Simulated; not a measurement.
The cost of calculations on AlSiHSeO

AlSiHSeO has 5 atoms, and is taken here as neutral and with spin multiplicity 1. A run at the r²SCAN-D4/def2-SVP level (87 basis functions) needed 1.6 s, on 2 threads of an AMD EPYC 7R43 (Zen 3).

Neighbour distances include: Al–Se 2.18 Å, Al–Si 2.46 Å, Si–O 1.64 Å, Al–O 1.75 Å. Single points, run with an electronic-structure code. Each one ran with 2 threads of an AMD EPYC 7R43 (Zen 3).

Method     Basis                    Energy (hartree)  HOMO–LUMO gap (eV)  Wall time  Notes
r²SCAN-D4  def2-SVP (87 functions)  −3008.74073       1.45                1.6 s      no search from other starts
HF         STO-3G (42 functions)    −2972.59748       –                   0.29 s

No ratio is drawn from the two times, since the runs differ in settings.

The r²SCAN-D4/def2-SVP run was launched with:
    dft run input.yaml --threads 2 --pin off --max-ram 4350MiB --events-out events.jsonl --progress --plain --runs-dir runs

Each time is the wall time of a single run on a host shared with other jobs, which makes it rough. The program was a development build of December 2026, and later builds may differ in speed. Unless noted, its times include a search for a lower state from other starts. Results belong to these settings; their convergence is not shown here.
